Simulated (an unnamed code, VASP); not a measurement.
Timings for In8Ga4N12: PBEsol and HSE06

The system is an interface cell of composition In8Ga4N12. A run at the HSE06 level (24 atoms, 3×4×1 k mesh) finished in 40 s in the unnamed code, on one NVIDIA H100 GPU and 2 threads of an AMD EPYC 7R13 (Zen 3).

Cell: 24 atoms, edges of 5.763, 3.537 and 17.382 Å, angles of 90°. Single point with forces, populations and analysis of states, run with the unnamed code. Settings: plane waves to 420 eV with PAW; a 3×4×1 k mesh; no spin polarisation. HSE06 took 40 s on one NVIDIA H100 GPU and 2 threads of an AMD EPYC 7R13 (Zen 3). Result: gap 0.85 eV, largest force 0.098 eV/Å.

Another structure of this composition: 24 atoms, edges of 5.763, 3.537 and 17.305 Å, angles of 90°. Single point with forces and stress, run with VASP 6.6.1. Settings: plane waves to 520 eV with PAW (Ga_d, In_d, N); a 4×6×1 k mesh; no spin polarisation. PBEsol result: gap 0.04 eV, largest force 7.406 eV/Å.

The forces show that the atoms are well away from equilibrium.

The HSE06 run was launched with:
    dft run in.yaml --threads 2 --pin off --max-ram 30400MiB --runs-dir r --events-out ev --progress --plain --backend cuda --devices 0, --max-vram 18GiB

Times are wall-clock times, each measured once on a shared host, where other jobs can slow it. Other jobs may have used the GPU too. The times of the unnamed code are those of a development build of December 2026. Gaps lie between the cell's highest filled and lowest empty level on the k mesh. Results belong to these settings; their convergence is not shown here.
